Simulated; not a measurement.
# The cost of calculations on CH4ClOSV

CH4ClOSV (SMILES [CH3][V]([OH])(=[S])[Cl]) has 9 atoms, and is taken here as neutral and with spin multiplicity 1. A run at the CCSD(T)/def2-TZVPP level (266 basis functions) finished in 5.9 min, on 4 threads of an Intel Xeon at 2.6 GHz.

Neighbour distances include: V–Cl 2.15 Å, V–S 1.99 Å, V–O 1.74 Å, V–C 1.99 Å. Single points, run with an electronic-structure code. Each run used 4 threads of an Intel Xeon at 2.6 GHz.

| Method | Basis | Energy (hartree) | Correlation energy (hartree) | HOMO–LUMO gap (eV) | Dipole (D) | Wall time | Notes |
| --- | --- | --- | --- | --- | --- | --- | --- |
| BLYP-D4 | def2-TZVPP (266 functions) | −1918.39958 | – | 2.70 | – | 3.1 s |  |
| revPBE-D4 | def2-TZVPP (266 functions) | −1918.10753 | – | 2.75 | – | 2.4 s |  |
| B97M-V | def2-TZVPP (266 functions) | −1917.88222 | – | 3.13 | – | 9.5 s |  |
| r²SCAN-D4 | def2-TZVPP (266 functions) | −1918.22815 | – | 3.03 | 2.18 | 5.5 s | also forces |
| BHLYP-D4 | def2-TZVPP (266 functions) | −1918.19003 | – | 7.06 | – | 4.4 s |  |
| HSE06-D4 | def2-TZVPP (266 functions) | −1917.68052 | – | 4.08 | – | 4.4 s |  |
| PBE0-D4 | def2-TZVPP (266 functions) | −1917.70925 | – | 4.86 | – | 4.1 s |  |
| PBE-QIDH | def2-TZVPP (266 functions) | −1917.41784 | – | – | – | 8.5 s | 17 frozen orbitals |
| MP2 | def2-QZVPP (467 functions) | −1916.62798 | −1.54508 | – | – | 34 s | 17 frozen orbitals |
| RPA@PBE | def2-TZVPP (266 functions) | −1917.06210 | −2.14184 | – | – | 5.5 s | 17 frozen orbitals |
| CCSD(T) | def2-TZVPP (266 functions) | −1916.52569 | −1.48932 | – | – | 5.9 min | 17 frozen orbitals |

With matching settings and hardware, PBE-QIDH/def2-TZVPP took about 2.7 times as long as BLYP-D4/def2-TZVPP, RPA@PBE/def2-TZVPP about 1.8 times and CCSD(T)/def2-TZVPP about 110 times. No ratio to BLYP-D4/def2-TZVPP is drawn for r²SCAN-D4/def2-TZVPP or MP2/def2-QZVPP, since the runs differ in settings.

The CCSD(T)/def2-TZVPP run was launched with `dft run in.yaml --threads 4 --pin off --events-out ev --progress --plain --max-ram 10444MiB`.

Each time is the wall time of a single run on a shared host, where other jobs can slow it. The program was a development build of December 2026, and later builds may differ in speed. Unless noted, its times include a search for a lower state from other starts. The results hold for the settings shown, and need not be converged.
